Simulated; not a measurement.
# The cost of calculations on BSi2H2F

BSi2H2F (SMILES FB[SiH]=[Si]) has 6 atoms, and is taken here as neutral and with spin multiplicity 1. A run at the CCSD(T)/def2-TZVP level (148 basis functions) needed 32 s, on 1 thread of an Intel Xeon Platinum 8488C (Sapphire Rapids). Every run below took under a minute.

Neighbour distances include: Si–Si 2.20 Å, B–Si 1.92 Å, B–F 1.35 Å, Si–H 1.48 Å. Single points, run with an electronic-structure code. Hardware for each run: 1 thread of an Intel Xeon Platinum 8488C (Sapphire Rapids).
- r²SCAN-D4 (def2-SVP, 74 functions; no search from other starts): 1.3 s; energy −704.42197 hartree, HOMO–LUMO gap 1.30 eV
- HF (STO-3G, 30 functions): 0.16 s; energy −694.66644 hartree

No ratio is drawn from the two times, since the runs differ in settings.

Another geometry was used too. Neighbour distances include: Si–Si 2.20 Å, B–Si 2.00 Å, B–F 1.33 Å, Si–H 1.49 Å. Single point, run with an electronic-structure code. Settings: def2-TZVP (148 functions). CCSD(T) (12 frozen orbitals) took 32 s on 1 thread of an Intel Xeon Platinum 8488C (Sapphire Rapids). Result: energy −703.76950 hartree, correlation energy −0.60785 hartree.

Another geometry was used too. Neighbour distances include: Si–Si 2.23 Å, B–Si 2.11 Å, B–F 1.29 Å, Si–H 1.68 Å. Single point, run with an electronic-structure code. Settings: def2-TZVPD (181 functions); no search from other starts. PBE0 took 2.1 s on 1 thread of an Intel Xeon 6975P-C (Granite Rapids). Result: energy −704.51435 hartree.

The CCSD(T)/def2-TZVP run was launched with `dft run input.yaml --threads 1 --pin off --max-ram 2610MiB --events-out events.jsonl --progress --plain --runs-dir runs`.

Times are wall-clock times, each measured once on a shared host, where other jobs can slow it. The program was a development build of December 2026, and later builds may differ in speed. Unless noted, its times include a search for a lower state from other starts. Results belong to these settings; their convergence is not shown here.
